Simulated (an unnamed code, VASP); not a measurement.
# Mo17GeS35: results and run times by method

The system is a supercell of composition Mo17GeS35.

Cell: 53 atoms, edges of 9.367, 9.367 and 12.083 Å, angles of 90°, 90° and 120°, 17.32 Å³ per atom. Single points with forces, run with the unnamed code. Settings: no spin polarisation. Each one ran with 8 threads of an AMD EPYC 7R43 (Zen 3).

| Method | Basis | k mesh | Gap (eV) | Largest force (eV/Å) | Wall time |
| --- | --- | --- | --- | --- | --- |
| PBE | PAW (an earlier set), 420 eV | 2×2×2 shifted | 0.34 | 0.316 | 42 s |
| r²SCAN | PAW (an earlier set), 500 eV | 1×1×1 shifted | 0.55 | 0.324 | 28 s |

No ratio is drawn from the two times, since the runs differ in settings.

Cell: 53 atoms, edges of 9.367, 9.367 and 12.083 Å, angles of 90°, 90° and 120°, 17.32 Å³ per atom. Its atoms' positions may differ from those above. Single point with forces and stress, run with VASP 6.6.1. Settings: plane waves to 410 eV with PAW (Ge_d, Mo_sv, S); a 1×1×1 k mesh; no spin polarisation; PBE0 (PRECFOCK = Fast) with 4 MPI ranks on an Intel Xeon Platinum 8375C (Ice Lake). Result: gap 1.31 eV, pressure 3.6 GPa, largest force 0.636 eV/Å.

The forces show that the atoms are well away from equilibrium.

Each step of the PBE0 run was launched with `mpirun -np 4 vasp_gam > vasp.out`.

Each time is the wall time of a single run on a shared host, where other jobs can slow it. The times of the unnamed code are those of a development build of December 2026. Gaps lie between the cell's highest filled and lowest empty level on the k mesh. The 1×1×1 mesh is coarse, and a denser one would cost more. The results hold for the settings shown, and need not be converged.
